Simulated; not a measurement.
# C9H21Ga: results and run times by method

C9H21Ga has 31 atoms, and is taken here with a charge of −1 and with spin multiplicity 2. A run at the PBE-QIDH/pcseg-2 level (607 basis functions) finished in 24 s, on one NVIDIA H100 GPU and 11 threads of an AMD EPYC 7R13 (Zen 3). Every run below took under a minute.

Neighbour distances: Ga–C 2.00 Å, C–C 1.52 to 1.53 Å, C–H 1.09 to 1.10 Å. Single points with forces, run with an electronic-structure code. Settings: unrestricted. Each run used one NVIDIA H100 GPU and 11 threads of an AMD EPYC 7R13 (Zen 3).
- ωB97M-V (def2-SVPD, 386 functions): 26 s; energy −2279.60389 hartree
- PBE-QIDH (pcseg-2, 607 functions; 18 frozen orbitals): 24 s; energy −2279.45867 hartree

No ratio is drawn from the two times, since the runs differ in settings.

The PBE-QIDH/pcseg-2 run was launched with `dft run in.yaml --threads 11 --pin off --events-out ev --progress --plain --max-ram 174080MiB --backend cuda --devices 0, --max-vram 75GiB`.

Times are wall-clock times, each measured once on a shared host, where other jobs can slow it. The times of the program are those of a development build of December 2026. Unless noted, its times include a search for a lower state from other starts. The results hold for the settings shown, and need not be converged.
